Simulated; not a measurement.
# How long does CCSD(T) take for Si2H3OF2?

Si2H3OF2 (SMILES F[SiH](F)O[SiH2]) has 8 atoms, and is taken here as neutral and with spin multiplicity 2. A run at the CCSD(T)/def2-TZVPP level (219 basis functions) needed 6.7 min, on 4 threads of an Arm Neoverse V1. Every run below took under ten minutes.

Neighbour distances: Si–F 1.58 Å, Si–O 1.60 to 1.65 Å, Si–H 1.46 to 1.49 Å. Single points, run with an electronic-structure code. Settings: unrestricted. Hardware for each run: 4 threads of an Arm Neoverse V1.

| Method | Basis | Energy (hartree) | Correlation energy (hartree) | Dipole (D) | Wall time | Notes |
| --- | --- | --- | --- | --- | --- | --- |
| LDA | def2-TZVPP (219 functions) | −851.88441 | – | – | 1.6 s |  |
| revPBE-D4 | def2-TZVPP (219 functions) | −855.81334 | – | – | 2.8 s |  |
| B97M-V | def2-TZVPP (219 functions) | −855.77935 | – | – | 12 s |  |
| r²SCAN-D4 | def2-TZVPP (219 functions) | −855.86021 | – | 1.31 | 8.0 s | also forces |
| HSE06-D4 | def2-TZVPP (219 functions) | −855.48666 | – | – | 4.6 s |  |
| PBE0-D4 | def2-TZVPP (219 functions) | −855.51143 | – | – | 4.2 s |  |
| r²SCANh-D4 | def2-TZVPP (219 functions) | −855.84233 | – | – | 8.5 s |  |
| PBE-QIDH | def2-TZVPP (219 functions) | −855.31051 | – | – | 6.5 s | 13 frozen orbitals |
| MP2 | def2-QZVPP (401 functions) | −854.77549 | −1.02873 | – | 22 s | 13 frozen orbitals |
| RPA@PBE | def2-TZVPP (219 functions) | −855.13587 | −1.49488 | – | 5.5 s | 13 frozen orbitals |
| CCSD(T) | def2-TZVPP (219 functions) | −854.71159 | −0.99797 | – | 6.7 min | 13 frozen orbitals |

No ratio to LDA/def2-TZVPP is drawn for the higher levels, because of different settings or searches for a lower state.

The CCSD(T)/def2-TZVPP run was launched with `dft run in.yaml --threads 4 --pin off --events-out ev --progress --plain --max-ram 10444MiB`.

Each time is the wall time of a single run on a host shared with other jobs, which makes it rough. The program was a development build of December 2026, and later builds may differ in speed. Unless noted, its times include a search for a lower state from other starts. Results belong to these settings; their convergence is not shown here.
